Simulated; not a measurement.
# Timings for Mo18SbHS35: PBE, HSE06 and more

The system is a supercell of composition Mo18SbHS35 with a charge of −1 per cell. A run at the HSE06 level (55 atoms, 1×1×1 shifted k mesh) finished in 75 s, on one NVIDIA H100 GPU and 2 threads of an AMD EPYC 7R13 (Zen 3), building on an earlier run. Every run below took under five minutes.

Cell: 55 atoms, edges of 9.367, 9.367 and 12.083 Å, angles of 90°, 90° and 120°, 16.69 Å³ per atom. Single points with forces, run with an electronic-structure code. Settings: a 1×1×1 shifted k mesh; spin-polarised; total moment held. Each one ran with one NVIDIA H100 GPU and 2 threads of an AMD EPYC 7R13 (Zen 3).
- LDA (plane waves to 420 eV with PAW (an earlier set)): 9.3 s; gap 0.17 eV, largest force 0.409 eV/Å, net moment 1.00 μB
- PBE (plane waves to 550 eV with PAW (an earlier set)): 10 s; gap 0.28 eV, largest force 0.027 eV/Å, net moment 1.00 μB
- r²SCAN (plane waves to 500 eV with PAW (an earlier set)): 12 s; gap 0.51 eV, largest force 0.323 eV/Å, net moment 1.00 μB
- HSE06 (plane waves to 420 eV with PAW (an earlier set); started from an earlier run; also populations, field gradients and analysis of states): 75 s; largest force 0.619 eV/Å

No ratio to PBE is drawn for r²SCAN or HSE06, since the runs differ in settings. At one k point in this cell, the results of HSE06 may be off.

Times are wall-clock times, each measured once on a shared host, where other jobs can slow it. Other jobs may have used the GPU too. The program was a development build of December 2026, and later builds may differ in speed. With spin, its times can include a search for a lower state. Gaps lie between the cell's highest filled and lowest empty level on the k mesh. The 1×1×1 mesh is coarse, and a denser one would cost more. Results belong to these settings; their convergence is not shown here.
